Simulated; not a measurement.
The cost of calculations on Pt2Te3

Pt2Te3 has 5 atoms, and is taken here as neutral and with spin multiplicity 1. A run at the CCSD(T)/def2-SVP level (142 basis functions) needed 3.4 min, on 4 threads of an Intel Xeon at 2.5 GHz, building on an earlier run. Every run below took under five minutes.

Neighbour distances: Pt–Pt 2.55 Å, Pt–Te 2.46 to 2.47 Å, Te–Te 2.79 to 2.80 Å. Single points, run with an electronic-structure code. Settings: no search from other starts; core potential; started from an earlier run. Hardware for each run: 4 threads of an Intel Xeon at 2.5 GHz.

Method      Basis                      Energy (hartree)  Correlation energy (hartree)  HOMO–LUMO gap (eV)  Dipole (D)  Wall time  Notes
PBE-D4      def2-TZVP (230 functions)  −1043.01546       –                             0.50                1.38        11 s       also forces
B97M-V      def2-TZVP (230 functions)  −1042.82273       –                             0.79                –           28 s
r²SCAN-D4   def2-TZVP (230 functions)  −1043.33006       –                             0.68                –           18 s
HSE06-D4    def2-TZVP (230 functions)  −1042.91952       –                             1.34                –           18 s
PBE0-D4     def2-TZVP (230 functions)  −1042.92276       –                             2.07                –           21 s
r²SCAN0-D4  def2-TZVP (230 functions)  −1043.09186       –                             2.18                –           21 s
MP2         def2-TZVP (230 functions)  −1040.24015       −2.33586                      –                   –           33 s       12 frozen orbitals
CCSD(T)     def2-SVP (142 functions)   −1038.97594       −1.12817                      –                   –           3.4 min    12 frozen orbitals

No ratio to PBE-D4/def2-TZVP is drawn for the higher levels, since the runs differ in settings.

The CCSD(T)/def2-SVP run was launched with:
    dft run in.yaml --threads 4 --pin off --events-out ev --progress --plain --max-ram 4787MiB

Each time is the wall time of a single run on a shared host, where other jobs can slow it. The times of the program are those of a development build of December 2026. Results belong to these settings; their convergence is not shown here.
